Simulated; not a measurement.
# What PBE and CCSD(T) cost for IrO2

IrO2 has 3 atoms, and is taken here with a charge of −1 and with spin multiplicity 1. A run at the CCSD(T)/def2-TZVPPD level (139 basis functions) needed 4.4 s, on 4 threads of an Arm Neoverse V1, building on an earlier run. Every run below took under ten seconds.

Neighbour distances: Ir–O 1.71 Å. Single points, run with an electronic-structure code. Settings: no search from other starts; core potential; started from an earlier run. Each run used 4 threads of an Arm Neoverse V1.

| Method | Basis | Energy (hartree) | Correlation energy (hartree) | HOMO–LUMO gap (eV) | Wall time | Notes |
| --- | --- | --- | --- | --- | --- | --- |
| PBE-D4 | def2-TZVPD (123 functions) | −254.86271 | – | 2.26 | 0.75 s |  |
| revPBE-D4 | def2-TZVPD (123 functions) | −255.00669 | – | 2.27 | 0.75 s |  |
| B97M-V | def2-TZVPD (123 functions) | −254.87054 | – | 2.57 | 3.0 s |  |
| r²SCAN-D4 | def2-TZVPD (123 functions) | −254.92400 | – | 2.67 | 1.6 s | also forces |
| B3LYP-D4 | def2-TZVPD (123 functions) | −254.97910 | – | 3.98 | 1.1 s |  |
| BHLYP-D4 | def2-TZVPD (123 functions) | −254.67740 | – | 6.40 | 1.1 s |  |
| r²SCANh-D4 | def2-TZVPD (123 functions) | −254.87431 | – | 3.48 | 1.6 s |  |
| MP2 | def2-TZVPD (123 functions) | −254.26649 | −1.03259 | – | 0.65 s | 2 frozen orbitals |
| RPA@PBE | def2-TZVPD (123 functions) | −254.55143 | −1.38605 | – | 1.6 s | 2 frozen orbitals |
| CCSD(T) | def2-TZVPPD (139 functions) | −254.38479 | −1.14446 | – | 4.4 s | 2 frozen orbitals |

No ratio to PBE-D4/def2-TZVPD is drawn for the higher levels, because of different settings or a start from an earlier run.

The CCSD(T)/def2-TZVPPD run was launched with `dft run in.yaml --threads 4 --pin off --events-out ev --progress --plain --max-ram 3916MiB`.

Times are wall-clock times, each measured once on a shared host, where other jobs can slow it. The times of the program are those of a development build of December 2026. Results belong to these settings; their convergence is not shown here.
